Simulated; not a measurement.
# How long does r²SCAN take for BeNi?

The system is a crystal of composition BeNi. A relaxation of cell and atoms at the r²SCAN level (2 atoms, 6×6×6 k mesh) needed 1.7 min, on 1 thread of an Arm Neoverse V2. Every run below took under five minutes.

Starting cell: 2 atoms, space group P-6m2, edges of 2.692, 2.692 and 2.625 Å, angles of 90°, 90° and 120°, 8.24 Å³ per atom. Relaxations of cell and atoms, computed with an electronic-structure code. Settings: a 6×6×6 k mesh.

| Method | Basis | Relaxed volume (Å³/atom) | Gap (eV) | Wall time | Hardware | Notes |
| --- | --- | --- | --- | --- | --- | --- |
| PBE | PAW, 420 eV | 9.35 | none | 9.4 s | 1 thread, Intel Xeon 6975P-C (Granite Rapids) | no spin polarisation |
| r²SCAN | PAW, 500 eV | 9.11 | none | 1.7 min | 1 thread, Arm Neoverse V2 | spin-polarised; also populations |

No ratio is drawn from the two times, since the runs differ in hardware and settings.

The r²SCAN run was launched with `dft run input.yaml --threads 1 --pin off --max-ram 3072MiB --backend cpu --events-out ev --progress --plain --runs-dir out`.

Each time is the wall time of a single run on a host shared with other jobs, which makes it rough. The program was a development build of December 2026, and later builds may differ in speed. The 6×6×6 mesh is coarse, and a denser one would cost more. Some runs may not have reached the lowest state. Results belong to these settings; their convergence is not shown here.
